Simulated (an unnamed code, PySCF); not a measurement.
# How long does ωB97X-D take for C5H5FO2?

C5H5FO2 (SMILES CC1=COC(F)=CO1) has 13 atoms, and is taken here as neutral and with spin multiplicity 1. A TDDFT calculation at the ωB97X-D/def2-SVPD level (209 basis functions) finished in 71 s in PySCF, on 1 thread of an Intel Xeon at 2.5 GHz.

Neighbour distances: C–F 1.33 Å, C–O 1.36 to 1.40 Å, C–C 1.32 to 1.49 Å, C–H 1.07 to 1.09 Å. Single points, computed with the unnamed code. Each one ran with 4 threads of an Intel Xeon Platinum 8259CL (Cascade Lake).

| Method | Basis | Energy (hartree) | Notes |
| --- | --- | --- | --- |
| r²SCAN-D4 | def2-SVP (137 functions) | −443.19560 | no search from other starts |
| HF | STO-3G (45 functions) | −435.60647 |  |

Another geometry was used too. Neighbour distances: C–F 1.38 Å, C–O 1.36 to 1.42 Å, C–C 1.30 to 1.48 Å, C–H 1.07 to 1.17 Å. TDDFT calculation with polarisability, run with PySCF 2.14.0 (with in-house routines). Settings: def2-SVPD (209 functions); density fitting. ωB97X-D (5 singlets and 2 triplets) took 71 s on 1 thread of an Intel Xeon at 2.5 GHz. Result: lowest singlet excitation 4.58 eV, HOMO–LUMO gap 9.43 eV.

The r²SCAN-D4/def2-SVP run was launched with `dft run input.yaml --threads 4 --pin off --max-ram 7830MiB --events-out events.jsonl --progress --plain --runs-dir runs`.

Each time is the wall time of a single run on a host shared with other jobs, which makes it rough. The results hold for the settings shown, and need not be converged.
